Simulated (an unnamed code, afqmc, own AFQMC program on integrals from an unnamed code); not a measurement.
# Timings for TiH2O2ICl: PBE, CCSD(T) and more

TiH2O2ICl has 7 atoms, and is taken here as neutral and with spin multiplicity 1. A run at the CCSD(T)/def2-QZVPP level (419 basis functions) finished in 38 s in the unnamed code, on one NVIDIA H100 GPU and 1 thread of an AMD EPYC 7R13 (Zen 3).

Neighbour distances: Ti–I 2.59 Å, Ti–Cl 2.19 Å, Ti–O 1.74 to 1.75 Å, O–H 0.96 Å. Single points, computed with the unnamed code. Settings: core potential. Each run used one NVIDIA H100 GPU and 1 thread of an AMD EPYC 7R13 (Zen 3).

| Method | Basis | Energy (hartree) | Correlation energy (hartree) | Wall time | Notes |
| --- | --- | --- | --- | --- | --- |
| PBE | def2-TZVP (206 functions) | −1758.79605 | – | 10 s | unrestricted |
| r²SCAN | def2-TZVP (206 functions) | −1759.35740 | – | 8.0 s | unrestricted |
| HF | def2-SVP (113 functions) | −1755.28428 | – | 16 s | unrestricted |
| B3LYP | def2-TZVP (206 functions) | −1759.48375 | – | 9.0 s | unrestricted |
| PBE0 | def2-TZVP (206 functions) | −1758.85279 | – | 10 s | unrestricted |
| ωB97M-V | def2-TZVP (206 functions) | −1759.20417 | – | 18 s | unrestricted |
| B2PLYP | def2-TZVP (206 functions) | −1758.60588 | – | 16 s | 25 frozen orbitals; unrestricted |
| CCSD(T) | def2-TZVPP (246 functions) | −1756.81557 | −1.04432 | 11 s | 25 frozen orbitals |
| CCSD(T) | def2-QZVPP (419 functions) | −1756.93498 | −1.12789 | 38 s | 25 frozen orbitals |

No ratio to PBE/def2-TZVP is drawn for the higher levels, because of different settings or searches for a lower state.

The geometry is the same as above. Single point, computed with afqmc (an in-house AFQMC program). Settings: def2-SVP (113 functions); 32 correlated electrons; integrals made beforehand. AFQMC/CISD (phaseless, with the CISD trial state; statistical error 0.57 millihartree) result: energy −1756.09240 hartree.

The CCSD(T)/def2-QZVPP run was launched with `dft run in.yaml --threads 1 --pin off --events-out ev --progress --plain --max-ram 24576MiB --backend cuda --devices 0, --max-vram 18GiB`.

Each time is the wall time of a single run on a host shared with other jobs, which makes it rough. Other jobs may have used the GPU too. The unnamed code was a development build of December 2026, and later builds may differ in speed. Unless noted, its times include a search for a lower state from other starts. Results belong to these settings; their convergence is not shown here.
